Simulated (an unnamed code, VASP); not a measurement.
# GaSi15C16H at 4 levels of theory: results, times and hardware

The system is a supercell of composition GaSi15C16H with a charge of +1 per cell. A run at the PBE0 level (33 atoms, 1×1×1 shifted k mesh) finished in VASP, with 1 MPI rank on an Intel Xeon Platinum 8259CL (Cascade Lake).

Cell: 33 atoms, edges of 7.586 Å, angles of 109.5°, 10.18 Å³ per atom. Single points with forces, run with the unnamed code. Settings: a 1×1×1 shifted k mesh; spin-polarised; total moment held. Hardware for each run: one NVIDIA H100 GPU and 2 threads of an AMD EPYC 7R13 (Zen 3).

| Method | Basis | Gap (eV) | Largest force (eV/Å) | Net moment (μB) | Wall time |
| --- | --- | --- | --- | --- | --- |
| LDA | PAW (an earlier set), 420 eV | 0.13 | 0.226 | 1.00 | 3.1 s |
| PBE | PAW (an earlier set), 550 eV | 0.18 | 0.041 | 1.00 | 2.4 s |
| r²SCAN | PAW (an earlier set), 500 eV | 0.29 | 0.420 | 1.00 | 3.1 s |

No ratio to PBE is drawn for r²SCAN, since the runs differ in settings.

Cell: 33 atoms, edges of 7.586 Å, angles of 109.5°, 10.18 Å³ per atom. Its atoms' positions may differ from those above. Single point with forces, stress and populations, computed with VASP 6.6.1. Settings: plane waves to 520 eV with PAW (C, Ga_d, H, Si); a 1×1×1 shifted k mesh; spin-polarised; total moment held; PBE0 (PRECFOCK = Fast) with 1 MPI rank on an Intel Xeon Platinum 8259CL (Cascade Lake). Result: largest force 3.771 eV/Å, net moment 1.00 μB.

The forces show that the atoms are well away from equilibrium.

Each step of the PBE0 run was launched with `mpirun -np 1 vasp_std > vasp.out`.

Times are wall-clock times, each measured once on a shared host, where other jobs can slow it. Other jobs may have used the GPU too. The times of the unnamed code are those of a development build of December 2026. With spin, its times can include a search for a lower state. Gaps lie between the cell's highest filled and lowest empty level on the k mesh. The 1×1×1 mesh is coarse, and a denser one would cost more. Results belong to these settings; their convergence is not shown here.
